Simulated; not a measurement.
# B2H3OF at 7 levels of theory: results, times and hardware

B2H3OF (SMILES BB(O)F) has 7 atoms, and is taken here as neutral and with spin multiplicity 1. A run at the CCSD(T)/def2-TZVPP level (166 basis functions) needed 26 s, on 2 threads of an Arm Neoverse V2. Every run below took under a minute.

Neighbour distances include: B–F 1.34 Å, B–O 1.35 Å, B–B 1.69 Å, O–H 0.96 Å. Single points, run with an electronic-structure code. Settings: def2-TZVPP (166 functions). Hardware for each run: 2 threads of an Arm Neoverse V2.

| Method | Energy (hartree) | Correlation energy (hartree) | HOMO–LUMO gap (eV) | Wall time | Notes |
| --- | --- | --- | --- | --- | --- |
| PBE-D4 | −226.47564 | – | – | 1.4 s |  |
| r²SCAN-D4 | −226.62395 | – | – | 2.3 s |  |
| B3LYP-D4 | −226.75924 | – | – | 1.6 s |  |
| PBE0-D4 | −226.49039 | – | 6.90 | 1.6 s |  |
| ωB97M-V | −226.66524 | – | – | 4.8 s |  |
| CCSD(T) | −226.32493 | −0.72423 | – | 26 s | 4 frozen orbitals |

With matching settings and hardware, r²SCAN-D4 took about 1.7 times as long as PBE-D4, ωB97M-V about 3.6 times and CCSD(T) about 19 times.

Neighbour distances at the start include: B–F 1.36 Å, B–O 1.36 Å, B–B 1.70 Å, O–H 0.98 Å. Geometry optimisation, run with an electronic-structure code. Settings: def2-TZVP. MP2 took 39 s on 1 thread of an Arm Neoverse V2. Result: energy −226.26902 hartree, correlation energy −0.67050 hartree.

The CCSD(T)/def2-TZVPP run was launched with `dft run in.yaml --threads 2 --pin off --events-out ev --progress --plain --max-ram 4352MiB`.

Each time is the wall time of a single run on a shared host, where other jobs can slow it. The times of the program are those of a development build of December 2026. Unless noted, its times include a search for a lower state from other starts. The results hold for the settings shown, and need not be converged.
